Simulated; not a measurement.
# Timings for Mo17S35F: PBE, HSE06 and more

The system is a supercell of composition Mo17S35F with a charge of −1 per cell. A run at the HSE06 level (53 atoms, 1×1×1 shifted k mesh) took 65 s, on one NVIDIA H100 GPU and 2 threads of an AMD EPYC 7R13 (Zen 3), building on an earlier run. Every run below took under five minutes.

Cell: 53 atoms, edges of 9.367, 9.367 and 12.083 Å, angles of 90°, 90° and 120°, 17.32 Å³ per atom. Single points with forces, computed with an electronic-structure code. Settings: a 1×1×1 shifted k mesh; spin-polarised; total moment held. Hardware for each run: one NVIDIA H100 GPU and 2 threads of an AMD EPYC 7R13 (Zen 3).
- PBE (plane waves to 550 eV with PAW (an earlier set)): 8.3 s; gap 0.23 eV, largest force 0.026 eV/Å, net moment 2.00 μB
- r²SCAN (plane waves to 500 eV with PAW (an earlier set)): 10 s; gap 0.40 eV, largest force 0.239 eV/Å, net moment 2.00 μB
- HSE06 (plane waves to 420 eV with PAW (an earlier set); started from an earlier run; also populations, field gradients and analysis of states): 65 s; gap 0.86 eV, largest force 0.617 eV/Å, net moment 2.00 μB

No ratio to PBE is drawn for r²SCAN or HSE06, since the runs differ in settings. At one k point in this cell, the results of HSE06 may be off.

Times are wall-clock times, each measured once on a shared host, where other jobs can slow it. Other jobs may have used the GPU too. The times of the program are those of a development build of December 2026. With spin, its times can include a search for a lower state. Gaps lie between the cell's highest filled and lowest empty level on the k mesh. The 1×1×1 mesh is coarse, and a denser one would cost more. The results hold for the settings shown, and need not be converged.
